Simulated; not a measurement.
# Timings for Sc3N3: PBE, CCSD(T) and more

Sc3N3 has 6 atoms, and is taken here as neutral and with spin multiplicity 5, which need not be its ground state. A run at the CCSD(T)/def2-SVP level (135 basis functions) finished in 52 s, on 4 threads of an Arm Neoverse V2, building on an earlier run. Every run below took under a minute.

Neighbour distances: Sc–Sc 2.97 to 3.56 Å, Sc–N 1.94 to 2.06 Å. Single points, run with an electronic-structure code. Settings: unrestricted; no search from other starts. Each one ran with 4 threads of an Arm Neoverse V2.

| Method | Basis | Energy (hartree) | Correlation energy (hartree) | Wall time | Notes |
| --- | --- | --- | --- | --- | --- |
| PBE-D4 | def2-TZVP (228 functions) | −2445.62471 | – | 8.5 s | started from an earlier run |
| r²SCAN-D4 | def2-TZVP (228 functions) | −2446.26761 | – | 46 s | started from an earlier run |
| HF | STO-3G (69 functions) | −2417.82037 | – | 0.75 s |  |
| B3LYP-D4 | def2-TZVP (228 functions) | −2446.48678 | – | 33 s | started from an earlier run |
| PBE0-D4 | def2-TZVP (228 functions) | −2445.67274 | – | 33 s | started from an earlier run |
| B2PLYP | def2-TZVP (228 functions) | −2445.81168 | – | 26 s | 18 frozen orbitals; started from an earlier run |
| MP2 | def2-TZVP (228 functions) | −2444.09438 | −1.37472 | 12 s | 18 frozen orbitals; started from an earlier run |
| CCSD(T) | def2-SVP (135 functions) | −2443.39957 | −1.17281 | 52 s | 18 frozen orbitals; started from an earlier run |

No ratio to PBE-D4/def2-TZVP is drawn for the higher levels, because of different settings or a start from an earlier run.

The CCSD(T)/def2-SVP run was launched with `dft run in.yaml --threads 4 --pin off --events-out ev --progress --plain --max-ram 4787MiB`.

Times are wall-clock times, each measured once on a host shared with other jobs, which makes it rough. The times of the program are those of a development build of December 2026. The results hold for the settings shown, and need not be converged.
